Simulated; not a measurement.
# C3H10SSeSi: results and run times by method

C3H10SSeSi (SMILES CC[SiH]([SeH])SC) has 16 atoms, and is taken here as neutral and with spin multiplicity 1. A run at the CCSD(T)/def2-SVP level (160 basis functions) took 49 s, on 4 threads of an Arm Neoverse V1.

Neighbour distances include: Si–Se 2.31 Å, Si–S 2.16 Å, C–S 1.84 Å, Si–C 1.90 Å. Single points, computed with an electronic-structure code. Each run used 4 threads of an Arm Neoverse V1.

| Method | Basis | Energy (hartree) | Correlation energy (hartree) | Wall time | Notes |
| --- | --- | --- | --- | --- | --- |
| MP2 | def2-TZVPP (365 functions) | −3206.97502 | −1.10947 | 14 s | 22 frozen orbitals |
| CCSD(T) | def2-SVP (160 functions) | −3206.20390 | −1.00763 | 49 s | 22 frozen orbitals |

No cost ratio is given, since the runs differ in settings.

Another geometry was used too. Neighbour distances include: Si–Se 2.31 Å, Si–S 2.15 Å, C–S 1.82 Å, Si–C 1.90 Å. Single point, computed with an electronic-structure code. Settings: def2-SVP (160 functions); no search from other starts. r²SCAN-D4 took 2.6 s on 4 threads of an Arm Neoverse V1. Result: energy −3208.91290 hartree.

The CCSD(T)/def2-SVP run was launched with `dft run input.yaml --threads 4 --pin off --max-ram 7830MiB --events-out events.jsonl --progress --plain --runs-dir runs`.

Times are wall-clock times, each measured once on a shared host, where other jobs can slow it. The program was a development build of December 2026, and later builds may differ in speed. Unless noted, its times include a search for a lower state from other starts. The results hold for the settings shown, and need not be converged.
